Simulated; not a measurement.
# C6H9N: results and run times by method

C6H9N (SMILES C=CC(C)=CC=N) has 16 atoms, and is taken here as neutral and with spin multiplicity 1. A run at the r²SCAN-D4/def2-SVP level (143 basis functions) needed 2.1 s, on 2 threads of an Intel Xeon Platinum 8488C (Sapphire Rapids).

Neighbour distances: C–N 1.27 Å, C–C 1.33 to 1.50 Å, N–H 1.02 Å, C–H 1.08 to 1.09 Å. Single points, computed with an electronic-structure code. Hardware for each run: 2 threads of an Intel Xeon Platinum 8488C (Sapphire Rapids).

| Method | Basis | Energy (hartree) | Wall time | Notes |
| --- | --- | --- | --- | --- |
| r²SCAN-D4 | def2-SVP (143 functions) | −288.36390 | 2.1 s | no search from other starts |
| HF | STO-3G (44 functions) | −283.29252 | 0.28 s |  |

No ratio is drawn from the two times, since the runs differ in settings.

The r²SCAN-D4/def2-SVP run was launched with `dft run input.yaml --threads 2 --pin off --max-ram 5220MiB --events-out events.jsonl --progress --plain --runs-dir runs`.

Each time is the wall time of a single run on a shared host, where other jobs can slow it. The times of the program are those of a development build of December 2026. Unless noted, its times include a search for a lower state from other starts. Results belong to these settings; their convergence is not shown here.
